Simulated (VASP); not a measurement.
# What PBE and r²SCAN cost for BaZn15O16

The system is a supercell of composition BaZn15O16. A run at the r²SCAN level (32 atoms, 3×3×2 k mesh) needed 48 min in VASP, with 1 MPI rank on an Intel Xeon.

Cell: 32 atoms, edges of 6.499, 6.499 and 10.411 Å, angles of 90°, 90° and 120°, 11.90 Å³ per atom. Single points with forces and stress, computed with VASP 6.6.1. Settings: plane waves to 520 eV with PAW (Ba_sv, O, Zn); a 3×3×2 k mesh; no spin polarisation.

| Method | Gap (eV) | Pressure (GPa) | Largest force (eV/Å) | Wall time | Hardware | Notes |
| --- | --- | --- | --- | --- | --- | --- |
| PBE | 0.90 | 12.9 | 0.263 | 16 min | 1 MPI rank, Intel Xeon Platinum 8481C (Sapphire Rapids) |  |
| r²SCAN | 1.33 | 7.3 | 0.438 | 48 min | 1 MPI rank, Intel Xeon | also field gradients |

No ratio is drawn from the two times, since the runs differ in hardware and settings. From PBE to r²SCAN the gap goes from 0.90 to 1.33 eV. The time of r²SCAN includes a first step with PBE, which took 16 min.

Each step of the r²SCAN run was launched with `mpirun -np 1 vasp_std > vasp.out`.

Times are wall-clock times, each measured once on a host shared with other jobs, which makes it rough. Gaps lie between the cell's highest filled and lowest empty level on the k mesh. Results belong to these settings; their convergence is not shown here.
